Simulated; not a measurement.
# How long does PBE0 take for CH3AlFN?

CH3AlFN (SMILES C=[N][AlH][F]) has 7 atoms, and is taken here as neutral and with spin multiplicity 1. A geometry optimisation at the PBE0/def2-SVP level (75 basis functions) took 61 s, on 1 thread of an Arm Neoverse V1. Every run below took under five minutes.

Neighbour distances at the start include: Al–F 1.75 Å, Al–N 1.89 Å, C–N 1.22 Å, Al–H 1.65 Å. Geometry optimisation, computed with an electronic-structure code. Settings: def2-SVP (75 functions). PBE0 took 61 s on 1 thread of an Arm Neoverse V1. Result: energy −436.44873 hartree, dipole 2.51 D.

Neighbour distances at the start include: Al–F 1.68 Å, Al–N 1.76 Å, C–N 1.26 Å, Al–H 1.58 Å. Geometry optimisation, computed with an electronic-structure code. Settings: def2-TZVP. MP2 took 70 s on 1 thread of an Arm Neoverse V2. Result: energy −436.26589 hartree, correlation energy −0.67576 hartree.

The PBE0/def2-SVP run was launched with `dft run input.yaml --threads 1 --pin off --max-ram 2048MiB --backend cpu --events-out ev --progress --plain --runs-dir out`.

Times are wall-clock times, each measured once on a shared host, where other jobs can slow it. The times of the program are those of a development build of December 2026. Unless noted, its times include a search for a lower state from other starts. The results hold for the settings shown, and need not be converged.
